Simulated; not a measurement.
# AlHCl3 at 2 levels of theory: results, times and hardware

AlHCl3 has 5 atoms, and is taken here as neutral and with spin multiplicity 2. A geometry optimisation at the B3LYP/def2-SVP level (77 basis functions) took 13 s, on 2 threads of an AMD EPYC 7R32 (Zen 2). Every run below took under a minute.

Neighbour distances at the start: Al–Cl 2.12 Å, Cl–H 1.34 Å. No bond of normal length joins AlCl2 and HCl, which come within 2.76 Å. Geometry optimisation, computed with an electronic-structure code. Settings: def2-SVP (77 functions); unrestricted. B3LYP took 13 s on 2 threads of an AMD EPYC 7R32 (Zen 2). Result: energy −1623.27795 hartree, dipole 0.50 D.

Neighbour distances at the start: Al–Cl 2.13 Å, Cl–H 1.34 Å. No bond of normal length joins AlCl2 and HCl, which come within 3.43 Å. Geometry optimisation, run with an electronic-structure code. Settings: def2-SVP (77 functions); unrestricted. PBE took 7.5 s on 2 threads of an Arm Neoverse V2. Result: energy −1622.50937 hartree, dipole 3.00 D.

The B3LYP run was launched with `dft run input.yaml --threads 2 --pin off --max-ram 3072MiB --backend cpu --events-out ev --progress --plain --runs-dir out`.

Each time is the wall time of a single run on a shared host, where other jobs can slow it. The program was a development build of December 2026, and later builds may differ in speed. Unless noted, its times include a search for a lower state from other starts. The results hold for the settings shown, and need not be converged.
